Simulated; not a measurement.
# Si2NH9O at 12 levels of theory: results, times and hardware

Si2NH9O has 13 atoms, and is taken here as neutral and with spin multiplicity 1. A run at the CCSD(T)/def2-TZVPP level (272 basis functions) took 94 s, on 8 threads of an Arm Neoverse V1.

Neighbour distances include: Si–O 1.63 to 1.64 Å, Si–N 1.70 Å, Si–H 1.48 to 1.49 Å, N–H 1.01 Å. No bond of normal length joins Si2NH7O and H2, which come within 2.74 Å. The geometry need not be a minimum. Single points, run with an electronic-structure code. Hardware for each run: 8 threads of an Arm Neoverse V1.

| Method | Basis | Energy (hartree) | Correlation energy (hartree) | HOMO–LUMO gap (eV) | Wall time | Notes |
| --- | --- | --- | --- | --- | --- | --- |
| BLYP-D4 | def2-TZVPP (272 functions) | −714.50457 | – | – | 1.4 s |  |
| PBE-D4 | def2-TZVPP (272 functions) | −714.07334 | – | – | 1.4 s |  |
| B97M-V | def2-TZVPP (272 functions) | −714.35768 | – | – | 6.0 s |  |
| r²SCAN-D4 | def2-TZVPP (272 functions) | −714.41554 | – | – | 2.7 s |  |
| HF | STO-3G (37 functions) | −704.02620 | – | – | 0.10 s |  |
| B3LYP-D4 | def2-TZVPP (272 functions) | −714.61069 | – | – | 1.7 s |  |
| PBE0-D4 | def2-TZVPP (272 functions) | −714.14393 | – | 8.12 | 1.9 s |  |
| ωB97M-V | def2-TZVPP (272 functions) | −714.42985 | – | – | 5.5 s |  |
| B2PLYP | def2-TZVPP (272 functions) | −714.20190 | – | – | 3.3 s | 12 frozen orbitals |
| MP2 | def2-QZVPP (524 functions) | −713.41620 | −0.78942 | – | 14 s | 12 frozen orbitals |
| RPA@PBE | def2-TZVPP (272 functions) | −713.81515 | −1.27349 | – | 3.5 s | 12 frozen orbitals |
| CCSD(T) | def2-TZVPP (272 functions) | −713.41149 | −0.81145 | – | 94 s | 12 frozen orbitals |

With matching settings and hardware, B2PLYP/def2-TZVPP took about 2.3 times as long as PBE-D4/def2-TZVPP, RPA@PBE/def2-TZVPP about 2.4 times and CCSD(T)/def2-TZVPP about 65 times. No ratio to PBE-D4/def2-TZVPP is drawn for MP2/def2-QZVPP, since the runs differ in settings.

The CCSD(T)/def2-TZVPP run was launched with `dft run in.yaml --threads 8 --pin off --events-out ev --progress --plain --max-ram 19148MiB`.

Times are wall-clock times, each measured once on a shared host, where other jobs can slow it. The program was a development build of December 2026, and later builds may differ in speed. Unless noted, its times include a search for a lower state from other starts. Results belong to these settings; their convergence is not shown here.
